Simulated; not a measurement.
# Timings for Si16C15Cl: PBE, HSE06 and more

The system is a supercell of composition Si16C15Cl. A run at the HSE06 level (32 atoms, 1×1×1 shifted k mesh) needed 25 s, on 8 threads of an Intel Xeon Platinum 8488C (Sapphire Rapids), building on an earlier run. Every run below took under a minute.

Cell: 32 atoms, edges of 6.188, 6.188 and 10.129 Å, angles of 90°, 90° and 120°, 10.50 Å³ per atom. Single points with forces, computed with an electronic-structure code. Settings: a 1×1×1 shifted k mesh; spin-polarised; total moment held. Each one ran with 8 threads of an Intel Xeon Platinum 8488C (Sapphire Rapids).

| Method | Basis | Gap (eV) | Largest force (eV/Å) | Net moment (μB) | Wall time | Notes |
| --- | --- | --- | --- | --- | --- | --- |
| PBE | PAW (an earlier set), 550 eV | 0.68 | 0.024 | 1.00 | 3.5 s |  |
| r²SCAN | PAW (an earlier set), 500 eV | 1.15 | 0.207 | 1.00 | 6.7 s |  |
| HSE06 | PAW (an earlier set), 420 eV | – | 0.153 | – | 25 s | started from an earlier run; also populations, field gradients and analysis of states |

No ratio to PBE is drawn for r²SCAN or HSE06, since the runs differ in settings. At one k point in this cell, the results of HSE06 may be off.

The HSE06 run was launched with `dft run input.yaml --threads 8 --pin off --max-ram 18841MiB --backend cpu --events-out ev --progress --plain --runs-dir out`.

Times are wall-clock times, each measured once on a shared host, where other jobs can slow it. The program was a development build of December 2026, and later builds may differ in speed. With spin, its times can include a search for a lower state. Gaps lie between the cell's highest filled and lowest empty level on the k mesh. The 1×1×1 mesh is coarse, and a denser one would cost more. The results hold for the settings shown, and need not be converged.
